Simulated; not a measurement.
# Timings for Na2TiO3: PBE and r²SCAN

The system is a periodic cell of composition Na2TiO3. A run at the r²SCAN level (12 atoms, 6×6×4 k mesh) needed 9.9 min, on 1 thread of an Intel Xeon at 2.5 GHz (Skylake/Cascade Lake).

Cell: 12 atoms, edges of 5.640, 5.640 and 5.379 Å, angles of 90.1°, 90.1° and 66.2°, 13.04 Å³ per atom. Single points, run with an electronic-structure code. Settings: a 6×6×4 k mesh; no spin polarisation. Each one ran with 1 thread of an Intel Xeon at 2.5 GHz (Skylake/Cascade Lake).
- PBE (plane waves to 420 eV with PAW; started from an earlier run; also analysis of states): 70 s; gap 3.56 eV
- r²SCAN (plane waves to 500 eV with PAW; also forces, stress, bands on a path, DOS and populations): 9.9 min; gap 3.99 eV, pressure −3.3 GPa, largest force 0.246 eV/Å

No cost ratio is given, since the runs differ in settings.

The r²SCAN run was launched with `dft run input.yaml --threads 1 --pin off --max-ram 2560MiB --backend cpu --events-out ev --progress --plain --runs-dir out`.

Each time is the wall time of a single run on a host shared with other jobs, which makes it rough. The program was a development build of December 2026, and later builds may differ in speed. Gaps are read on the k mesh, which can miss the band edges. Results belong to these settings; their convergence is not shown here.
